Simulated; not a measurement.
# The cost of calculations on CH2CaMgSi

CH2CaMgSi has 6 atoms, and is taken here as neutral and with spin multiplicity 1. A run at the r²SCAN-D4/def2-SVP level (84 basis functions) needed 3.9 s, on 1 thread of an Intel Xeon Platinum 8375C (Ice Lake). Every run below took under ten seconds.

Neighbour distances include: Ca–Si 2.97 Å, Ca–Mg 2.76 Å, Ca–C 3.04 Å, Mg–Si 2.74 Å. Single points, run with an electronic-structure code. Each one ran with 1 thread of an Intel Xeon Platinum 8375C (Ice Lake).

| Method | Basis | Energy (hartree) | Wall time | Notes |
| --- | --- | --- | --- | --- |
| r²SCAN-D4 | def2-SVP (84 functions) | −1205.91799 | 3.9 s | no search from other starts |
| HF | STO-3G (38 functions) | −1191.05810 | 0.44 s |  |

No ratio is drawn from the two times, since the runs differ in settings.

The r²SCAN-D4/def2-SVP run was launched with `dft run input.yaml --threads 1 --pin off --max-ram 2610MiB --events-out events.jsonl --progress --plain --runs-dir runs`.

Times are wall-clock times, each measured once on a shared host, where other jobs can slow it. The program was a development build of December 2026, and later builds may differ in speed. Unless noted, its times include a search for a lower state from other starts. The results hold for the settings shown, and need not be converged.
